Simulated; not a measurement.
# The cost of calculations on CH3BrGeZn

CH3BrGeZn has 7 atoms, and is taken here as neutral and with spin multiplicity 1. A run at the CCSD(T)/def2-SVP level (124 basis functions) finished in 38 s, on 2 threads of an Intel Xeon at 2.7 GHz. Every run below took under a minute.

Neighbour distances: Ge–Br 2.40 Å, Zn–Ge 2.57 Å, Ge–C 2.00 Å, C–H 1.10 Å. Single points, run with an electronic-structure code. Each one ran with 2 threads of an Intel Xeon at 2.7 GHz.
- PBE0 (def2-TZVPD, 226 functions; also forces): 16 s; energy −6469.66345 hartree, HOMO–LUMO gap 3.34 eV, dipole 3.53 D
- MP2 (def2-TZVPP, 233 functions; 24 frozen orbitals): 15 s; energy −6466.76799 hartree, correlation energy −1.52485 hartree
- CCSD(T) (def2-SVP, 124 functions; 24 frozen orbitals): 38 s; energy −6465.35449 hartree, correlation energy −0.98150 hartree

No ratio to PBE0/def2-TZVPD is drawn for MP2/def2-TZVPP or CCSD(T)/def2-SVP, since the runs differ in settings.

Another geometry was used too. Neighbour distances: Ge–Br 2.40 Å, Zn–Ge 2.47 Å, Ge–C 2.04 Å, C–H 1.09 Å. Single point, run with an electronic-structure code. Settings: def2-SVP (124 functions); no search from other starts. r²SCAN-D4 took 3.3 s on 2 threads of an Intel Xeon at 2.7 GHz. Result: energy −6469.58306 hartree.

The CCSD(T)/def2-SVP run was launched with `dft run input.yaml --threads 2 --pin off --max-ram 4350MiB --events-out events.jsonl --progress --plain --runs-dir runs`.

Times are wall-clock times, each measured once on a host shared with other jobs, which makes it rough. The times of the program are those of a development build of December 2026. Unless noted, its times include a search for a lower state from other starts. The results hold for the settings shown, and need not be converged.
